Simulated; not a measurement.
The cost of calculations on GeNO

GeNO has 3 atoms, and is taken here as neutral and with spin multiplicity 4, which need not be its ground state. A run at the CCSDT(Q)/cc-pVDZ level (55 basis functions) finished in 2.2 min, on 1 thread of an Arm Neoverse V1. Every run below took under five minutes.

Neighbour distances: Ge–O 1.65 Å, Ge–N 2.01 Å. Single points, run with an electronic-structure code. Each run used 1 thread of an Arm Neoverse V1.

Method          Basis                   Energy (hartree)  Correlation energy (hartree)  Wall time  Notes
PBE             cc-pVDZ (55 functions)  −2206.34982       –                             1.4 s      unrestricted
r²SCAN          cc-pVDZ (55 functions)  −2206.72673       –                             5.5 s      unrestricted
HF              cc-pVDZ (55 functions)  −2204.54520       –                             7.0 s      unrestricted
B3LYP           cc-pVDZ (55 functions)  −2206.83832       –                             2.4 s      unrestricted
PBE0            cc-pVDZ (55 functions)  −2206.38757       –                             2.9 s      unrestricted
ωB97M-V         cc-pVDZ (55 functions)  −2206.64198       –                             13 s       unrestricted
B2PLYP          cc-pVDZ (55 functions)  −2206.26978       –                             9.0 s      16 frozen orbitals; unrestricted
RPA@PBE         cc-pVDZ (55 functions)  −2205.08828       −0.61566                      3.9 s      16 frozen orbitals; unrestricted
SC-NEVPT2(7,7)  6-31G (47 functions)    −2204.42001       –                             12 s       frozen core; restricted open-shell; density fitting; also forces
CCSD(T)         cc-pVDZ (55 functions)  −2204.93488       −0.38967                      46 s       16 frozen orbitals; unrestricted

No ratio to PBE/cc-pVDZ is drawn for the higher levels, because of different settings or searches for a lower state. The T1 diagnostic reaches 0.089, so coupled cluster is less dependable here than usual.

Another geometry was used too. Neighbour distances: Ge–O 1.64 Å, Ge–N 2.02 Å. The geometry need not be a minimum. Single points, run with an electronic-structure code. Settings: cc-pVDZ (55 functions); unrestricted. Hardware for each run: 1 thread of an Arm Neoverse V1.

Method    Energy (hartree)  Correlation energy (hartree)  Wall time  Notes
PBE       −2206.34888       –                             1.5 s
MP2       −2204.88130       −0.33860                      12 s       11 frozen orbitals; also forces
CCSDT(Q)  −2204.94188       −0.39918                      2.2 min    16 frozen orbitals

No ratio to PBE is drawn for MP2 or CCSDT(Q), because of different settings or searches for a lower state. ⟨S²⟩ of the unrestricted determinant reaches 3.90, against 3.75 for a pure spin state. The T1 diagnostic reaches 0.099, so coupled cluster is less dependable here than usual.

The CCSDT(Q)/cc-pVDZ run was launched with:
    dft run in.yaml --threads 1 --pin off --events-out ev --progress --plain --max-ram 2393MiB

Each time is the wall time of a single run on a host shared with other jobs, which makes it rough. The times of the program are those of a development build of December 2026. Unless noted, its times include a search for a lower state from other starts. The results hold for the settings shown, and need not be converged.
